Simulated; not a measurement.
# How long does CCSD(T) take for C3H6AlN?

C3H6AlN (SMILES N=[CH][Al]1[CH2][CH2]1) has 11 atoms, and is taken here as neutral and with spin multiplicity 1. A run at the CCSD(T)/def2-TZVPP level (250 basis functions) finished in 1.7 min, on 4 threads of an Arm Neoverse V1. Every run below took under five minutes.

Neighbour distances include: Al–C 1.90 to 1.98 Å, C–N 1.27 Å, C–C 1.59 Å, N–H 1.02 Å. Single points, computed with an electronic-structure code. Each one ran with 4 threads of an Arm Neoverse V1.

| Method | Basis | Energy (hartree) | Correlation energy (hartree) | HOMO–LUMO gap (eV) | Dipole (D) | Wall time | Notes |
| --- | --- | --- | --- | --- | --- | --- | --- |
| PBE-D4 | def2-TZVPP (250 functions) | −414.73684 | – | 1.91 | 0.70 | 2.3 s | also forces |
| r²SCAN-D4 | def2-TZVPP (250 functions) | −414.95942 | – | 2.27 | 0.73 | 4.3 s | also forces |
| PBE0-D4 | def2-TZVPP (250 functions) | −414.77097 | – | 3.96 | – | 2.5 s |  |
| ωB97M-V | def2-TZVPP (250 functions) | −414.99578 | – | 8.03 | 0.80 | 10 s | also forces |
| ωB97X-V | def2-TZVPP (250 functions) | −414.99518 | – | 8.36 | – | 7.0 s |  |
| B2PLYP | def2-TZVPP (250 functions) | −414.82041 | – | – | – | 5.0 s | 9 frozen orbitals |
| MP2 | def2-QZVPP (478 functions) | −414.27376 | −0.82445 | – | – | 27 s | 9 frozen orbitals |
| CCSD(T) | def2-TZVPP (250 functions) | −414.28394 | −0.84922 | – | – | 1.7 min | 9 frozen orbitals |

With matching settings and hardware, r²SCAN-D4/def2-TZVPP took about 1.9 times as long as PBE-D4/def2-TZVPP, and ωB97M-V/def2-TZVPP about 4.3 times. No ratio to PBE-D4/def2-TZVPP is drawn for the other higher levels, since the runs differ in settings.

The CCSD(T)/def2-TZVPP run was launched with `dft run in.yaml --threads 4 --pin off --events-out ev --progress --plain --max-ram 10444MiB`.

Times are wall-clock times, each measured once on a host shared with other jobs, which makes it rough. The program was a development build of December 2026, and later builds may differ in speed. Unless noted, its times include a search for a lower state from other starts. The results hold for the settings shown, and need not be converged.
